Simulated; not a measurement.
# The cost of calculations on YBi3P4

The system is a crystal of composition YBi3P4. A relaxation of cell and atoms at the r²SCAN+rVV10 level (8 atoms, 6×6×6 k mesh) needed 3.9 min, on 4 threads of an Arm Neoverse V1.

Starting cell: 8 atoms, space group R3m, edges of 17.048 Å, angles of 13.9°, 30.98 Å³ per atom. Relaxation of cell and atoms, run with an electronic-structure code. Settings: plane waves to 500 eV with PAW; a 6×6×6 k mesh; no spin polarisation. r²SCAN+rVV10 took 3.9 min on 4 threads of an Arm Neoverse V1. Result: relaxed volume 31.58 Å³/atom, no gap.

Starting cell: 8 atoms, space group P1, edges of 16.619, 16.698 and 16.709 Å, angles of 14°, 14.3° and 14.2°, 30.15 Å³ per atom. Relaxation of cell and atoms, run with an electronic-structure code. Settings: plane waves to 420 eV with PAW; a 6×6×6 k mesh; no spin polarisation. PBEsol took 13 min on 4 threads of an Arm Neoverse V1. Result: relaxed volume 23.94 Å³/atom, gap 0.30 eV.

The r²SCAN+rVV10 run was launched with `dft run input.yaml --threads 4 --pin off --max-ram 4608MiB --backend cpu --events-out ev --progress --plain --runs-dir out`.

Times are wall-clock times, each measured once on a host shared with other jobs, which makes it rough. The program was a development build of December 2026, and later builds may differ in speed. Gaps are read on the k mesh, which can miss the band edges. Results belong to these settings; their convergence is not shown here.
